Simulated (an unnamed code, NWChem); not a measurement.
How long does BHLYP take for ZnSiH6O?

ZnSiH6O has 9 atoms, and is taken here as neutral and with spin multiplicity 1. A geometry optimisation at the BHLYP-D4/def2-SVP level (93 basis functions) took 42 s in the unnamed code, on 2 threads of an Intel Xeon Platinum 8488C (Sapphire Rapids).

Neighbour distances at the start: Zn–O 1.77 Å, Zn–H 1.53 Å, Si–H 1.45 to 1.49 Å, O–H 0.96 Å. No bond of normal length joins ZnH2O and SiH4, which come within 1.94 Å. Geometry optimisation, run with the unnamed code. Settings: def2-SVP (93 functions). BHLYP-D4 took 42 s on 2 threads of an Intel Xeon Platinum 8488C (Sapphire Rapids). Result: energy −2147.21796 hartree, dipole 2.08 D.

Another geometry was used too. Neighbour distances: Zn–O 1.77 Å, Zn–H 1.51 Å, Si–H 1.48 Å, O–H 0.96 Å. No bond of normal length joins ZnH2O and SiH4, which come within 2.66 Å. Single point, computed with NWChem 7.3.0. Settings: 3-21G (61 functions), HF. Result: energy −2134.27406 hartree.

The BHLYP-D4/def2-SVP run was launched with:
    dft run input.yaml --threads 2 --pin off --max-ram 3072MiB --backend cpu --events-out ev --progress --plain --runs-dir out

Each time is the wall time of a single run on a shared host, where other jobs can slow it. The unnamed code was a development build of December 2026, and later builds may differ in speed. Unless noted, its times include a search for a lower state from other starts. Results belong to these settings; their convergence is not shown here.
